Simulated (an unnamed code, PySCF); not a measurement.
# What PBE cost for C4H7NO

C4H7NO has 13 atoms, and is taken here with a charge of +1 and with spin multiplicity 2.

Neighbour distances: C–O 1.41 Å, C–N 1.14 Å, C–C 1.45 to 1.53 Å, C–H 1.09 to 1.10 Å. Single points, run with PySCF 2.14.0. Settings: def2-SVP (119 functions); unrestricted. Each one ran with 1 thread of an Arm Neoverse V2.
- PBE: 1.7 min; energy −285.63916 hartree
- SVWN5: 63 s; energy −283.54797 hartree
- TPSS: 4.6 min; energy −286.04369 hartree
- r²SCAN: 4.2 min; energy −285.81578 hartree
- PBE0: 1.8 min; energy −285.64664 hartree

At the same numerical settings on the same kind of machine, r²SCAN took about 2.4 times as long as PBE, and PBE0 about 1.1 times.

Another geometry was used too. Neighbour distances: C–O 1.40 to 1.42 Å, C–N 1.15 Å, C–C 1.46 to 1.51 Å, C–H 1.09 to 1.10 Å. Single point with forces, run with the unnamed code. Settings: def2-SVPD (179 functions); unrestricted; B2GP-PLYP (6 frozen orbitals). Result: energy −285.63062 hartree.

The B2GP-PLYP/def2-SVPD run was launched with `dft run in.yaml --threads 4 --pin off --events-out ev --progress --plain --max-ram 10444MiB`.

Times are wall-clock times, each measured once on a shared host, where other jobs can slow it. The unnamed code was a development build of December 2026. The results hold for the settings shown, and need not be converged.
